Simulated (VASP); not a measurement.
What LDA and r²SCAN cost for K3Ge

The system is a crystal of composition K3Ge. A relaxation of cell and atoms at the r²SCAN level (4 atoms, 6×6×6 k mesh) finished in 15 min in VASP, with 1 MPI rank on an Intel Xeon 6975P-C (Granite Rapids).

Starting cell: 4 atoms, space group Fm-3m, edges of 6.097 Å, angles of 60°, 40.06 Å³ per atom. Relaxations of cell and atoms, computed with VASP 6.6.1. Settings: no spin polarisation.

Method  Basis                     k mesh  Relaxed volume (Å³/atom)  Gap (eV)  Wall time  Hardware
LDA     PAW (Ge_d, K_sv), 500 eV  5×5×5   34.14                     none      1.8 min    1 MPI rank, AMD EPYC (Zen 5)
PBEsol  PAW (Ge_d, K_sv), 500 eV  5×5×5   37.60                     none      1.8 min    1 MPI rank, AMD EPYC (Zen 5)
r²SCAN  PAW (Ge_d, K_sv), 600 eV  6×6×6   37.93                     none      15 min     1 MPI rank, Intel Xeon 6975P-C (Granite Rapids)

No ratio to LDA is drawn for r²SCAN, since the runs differ in hardware and settings.

The r²SCAN run was launched with:
    mpirun -np 1 vasp_std > vasp.out

Times are wall-clock times, each measured once on a shared host, where other jobs can slow it. Results belong to these settings; their convergence is not shown here.
